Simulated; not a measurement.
# AlBSiH5 at 6 levels of theory: results, times and hardware

AlBSiH5 (SMILES [BH2][AlH][SiH2+]) has 8 atoms, and is taken here with a charge of +1 and with spin multiplicity 1. A run at the CCSD(T)/def2-TZVPP level (185 basis functions) took 26 s, on 2 threads of an Arm Neoverse V1. Every run below took under a minute.

Neighbour distances include: Al–Si 2.53 Å, Al–B 2.12 Å, Si–H 1.49 Å, Al–H 1.58 Å. Single points, run with an electronic-structure code. Settings: def2-TZVPP (185 functions). Each run used 2 threads of an Arm Neoverse V1.

| Method | Energy (hartree) | Correlation energy (hartree) | HOMO–LUMO gap (eV) | Wall time | Notes |
| --- | --- | --- | --- | --- | --- |
| PBE-D4 | −559.08320 | – | – | 2.1 s |  |
| r²SCAN-D4 | −559.34033 | – | – | 4.5 s |  |
| B3LYP-D4 | −559.48555 | – | – | 2.5 s |  |
| PBE0-D4 | −559.14410 | – | 3.68 | 2.5 s |  |
| ωB97M-V | −559.35301 | – | – | 8.5 s |  |
| CCSD(T) | −558.46093 | −0.32737 | – | 26 s | 11 frozen orbitals |

At the same numerical settings on the same kind of machine, r²SCAN-D4 took about 2.2 times as long as PBE-D4, ωB97M-V about 4.1 times and CCSD(T) about 12 times.

The CCSD(T) run was launched with `dft run in.yaml --threads 2 --pin off --events-out ev --progress --plain --max-ram 4352MiB`.

Times are wall-clock times, each measured once on a shared host, where other jobs can slow it. The times of the program are those of a development build of December 2026. Unless noted, its times include a search for a lower state from other starts. The results hold for the settings shown, and need not be converged.
